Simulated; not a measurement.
# Timings for C2H6GeO: BLYP, CCSD(T) and more

C2H6GeO (SMILES C[CH2][Ge][OH]) has 10 atoms, and is taken here as neutral and with spin multiplicity 1. A run at the CCSD(T)/def2-TZVPP level (225 basis functions) finished in 29 s, on 4 threads of an Intel Xeon 6975P-C (Granite Rapids).

Neighbour distances include: Ge–O 1.79 Å, Ge–C 2.01 Å, C–C 1.52 Å, O–H 0.96 Å. Single points, run with an electronic-structure code. Each one ran with 4 threads of an Intel Xeon 6975P-C (Granite Rapids).

| Method | Basis | Energy (hartree) | Correlation energy (hartree) | HOMO–LUMO gap (eV) | Dipole (D) | Wall time | Notes |
| --- | --- | --- | --- | --- | --- | --- | --- |
| BLYP-D4 | def2-TZVPP (225 functions) | −2232.14453 | – | 2.75 | – | 1.1 s |  |
| revPBE-D4 | def2-TZVPP (225 functions) | −2231.94014 | – | 2.82 | – | 1.0 s |  |
| B97M-V | def2-TZVPP (225 functions) | −2231.71226 | – | 3.18 | – | 3.1 s |  |
| r²SCAN-D4 | def2-TZVPP (225 functions) | −2232.02805 | – | 3.10 | 2.22 | 1.9 s | also forces |
| HF | aug-pcseg-2 (335 functions) | −2229.53245 | – | – | – | 44 s | unrestricted |
| CAM-B3LYP-D4 | def2-TZVPP (225 functions) | −2232.18132 | – | 6.98 | – | 1.6 s |  |
| HSE06-D4 | def2-TZVPP (225 functions) | −2231.67977 | – | 3.88 | – | 1.6 s |  |
| PBE0-D4 | def2-TZVPP (225 functions) | −2231.68805 | – | 4.65 | – | 1.4 s |  |
| B2PLYP | def2-TZVPP (225 functions) | −2231.63272 | – | – | – | 2.8 s | 12 frozen orbitals |
| MP2 | def2-QZVPP (440 functions) | −2230.71778 | −1.14013 | – | – | 12 s | 12 frozen orbitals |
| RPA@PBE | def2-TZVPP (225 functions) | −2230.80225 | −1.33376 | – | – | 3.1 s | 12 frozen orbitals |
| CCSD(T) | def2-TZVPP (225 functions) | −2230.42218 | −0.89406 | – | – | 29 s | 12 frozen orbitals |

With matching settings and hardware, B2PLYP/def2-TZVPP took about 2.6 times as long as BLYP-D4/def2-TZVPP, RPA@PBE/def2-TZVPP about 3.0 times and CCSD(T)/def2-TZVPP about 28 times. No ratio to BLYP-D4/def2-TZVPP is drawn for r²SCAN-D4/def2-TZVPP or MP2/def2-QZVPP, since the runs differ in settings.

The CCSD(T)/def2-TZVPP run was launched with `dft run in.yaml --threads 4 --pin off --events-out ev --progress --plain --max-ram 10444MiB`.

Times are wall-clock times, each measured once on a shared host, where other jobs can slow it. The program was a development build of December 2026, and later builds may differ in speed. Unless noted, its times include a search for a lower state from other starts. Results belong to these settings; their convergence is not shown here.
